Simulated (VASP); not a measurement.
# The cost of calculations on TiSnP2O8

The system is a periodic cell of composition TiSnP2O8. A run at the r²SCAN level (24 atoms, 4×4×2 k mesh) needed 5.5 min in VASP, on one NVIDIA H100 GPU and 4 MPI ranks on an AMD EPYC 7R13 (Zen 3). Every run below took under ten minutes.

Cell: 24 atoms, space group P2_1/m, edges of 5.071, 6.238 and 10.934 Å, angles of 90°, 91.7° and 90°, 14.40 Å³ per atom. Single points with forces, stress and field gradients, run with VASP 6.6.1. Settings: a 4×4×2 k mesh; no spin polarisation.
- PBE (plane waves to 520 eV with PAW (O, P, Sn_d, Ti_sv)): 3.2 min on one NVIDIA H100 GPU and 1 MPI rank on an AMD EPYC 7R13 (Zen 3); gap 1.71 eV, pressure 0.0 GPa, largest force 0.242 eV/Å
- r²SCAN (plane waves to 580 eV with PAW (O, P, Sn_d, Ti_sv)): 5.5 min on one NVIDIA H100 GPU and 4 MPI ranks on an AMD EPYC 7R13 (Zen 3); gap 1.87 eV, pressure −4.9 GPa, largest force 1.161 eV/Å

No cost ratio is given, since the runs differ in hardware and settings. The time of r²SCAN includes a first step with PBE, which took 2.5 min. A busy host probably lengthened the run of PBE.

Each step of the r²SCAN run was launched with `mpirun -np 4 vasp_std > vasp.out`.

Each time is the wall time of a single run on a host shared with other jobs, which makes it rough. Other jobs may have used the GPU too. Gaps are read on the k mesh, which can miss the band edges. The results hold for the settings shown, and need not be converged.
